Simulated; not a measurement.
# Timings for CH7AlOSi2: PBE, CCSD(T) and more

CH7AlOSi2 (SMILES [SiH3][SiH]1O[CH2][AlH]1) has 12 atoms, and is taken here as neutral and with spin multiplicity 1. A run at the CCSD(T)/def2-TZVPP level (286 basis functions) took 5.1 min, on 4 threads of an Arm Neoverse N1.

Neighbour distances include: Si–Si 2.34 Å, Al–Si 2.42 Å, Si–O 1.68 Å, Al–C 2.00 Å. Single points, computed with an electronic-structure code. Hardware for each run: 4 threads of an Arm Neoverse N1.

| Method | Basis | Energy (hartree) | Correlation energy (hartree) | HOMO–LUMO gap (eV) | Dipole (D) | Wall time | Notes |
| --- | --- | --- | --- | --- | --- | --- | --- |
| PBE-D4 | def2-TZVPP (286 functions) | −938.44247 | – | 3.01 | 1.79 | 5.5 s | also forces |
| r²SCAN-D4 | def2-TZVPP (286 functions) | −938.86654 | – | 3.43 | 1.90 | 11 s | also forces |
| PBE0-D4 | def2-TZVPP (286 functions) | −938.52747 | – | 4.76 | – | 7.5 s |  |
| ωB97M-V | def2-TZVPP (286 functions) | −938.89342 | – | 8.31 | 2.13 | 26 s | also forces |
| ωB97X-V | def2-TZVPP (286 functions) | −938.84057 | – | 8.81 | – | 18 s |  |
| B2PLYP | def2-TZVPP (286 functions) | −938.55775 | – | – | – | 12 s | 17 frozen orbitals |
| MP2 | def2-QZVPP (534 functions) | −937.44945 | −0.77673 | – | – | 46 s | 17 frozen orbitals |
| CCSD(T) | def2-TZVPP (286 functions) | −937.45569 | −0.81320 | – | – | 5.1 min | 17 frozen orbitals |

With matching settings and hardware, r²SCAN-D4/def2-TZVPP took about 1.9 times as long as PBE-D4/def2-TZVPP, and ωB97M-V/def2-TZVPP about 4.7 times. No ratio to PBE-D4/def2-TZVPP is drawn for the other higher levels, since the runs differ in settings.

The CCSD(T)/def2-TZVPP run was launched with `dft run in.yaml --threads 4 --pin off --events-out ev --progress --plain --max-ram 10444MiB`.

Each time is the wall time of a single run on a shared host, where other jobs can slow it. The times of the program are those of a development build of December 2026. Unless noted, its times include a search for a lower state from other starts. The results hold for the settings shown, and need not be converged.
